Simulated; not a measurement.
# Timings for YZn2Sb2: PBEsol and r²SCAN

The system is a crystal of composition YZn2Sb2. A relaxation of cell and atoms at the r²SCAN level (5 atoms, 12×12×6 k mesh) took 6.0 min, on 1 thread of an Arm Neoverse V1. Every run below took under ten minutes.

Starting cell: 5 atoms, space group P-3m1, edges of 4.575, 4.575 and 6.814 Å, angles of 90°, 90° and 120°, 24.71 Å³ per atom. Relaxation of cell and atoms, computed with an electronic-structure code. Further output: fields on a grid. Settings: plane waves to 500 eV with PAW; a 12×12×6 k mesh; no spin polarisation. r²SCAN took 6.0 min on 1 thread of an Arm Neoverse V1. Result: relaxed volume 24.66 Å³/atom, no gap.

Starting cell: 5 atoms, space group P-3m1, edges of 4.452, 4.452 and 7.573 Å, angles of 90°, 90° and 120°, 26.00 Å³ per atom. Relaxation of cell and atoms, run with an electronic-structure code. Settings: plane waves to 420 eV with PAW; a 12×12×6 k mesh; no spin polarisation. PBEsol took 1.9 min on 1 thread of an AMD EPYC 9R45 (Zen 5). Result: relaxed volume 23.59 Å³/atom, no gap.

The r²SCAN run was launched with `dft run input.yaml --threads 1 --pin off --max-ram 2560MiB --backend cpu --events-out ev --progress --plain --runs-dir out`.

Each time is the wall time of a single run on a shared host, where other jobs can slow it. The times of the program are those of a development build of December 2026. Results belong to these settings; their convergence is not shown here.
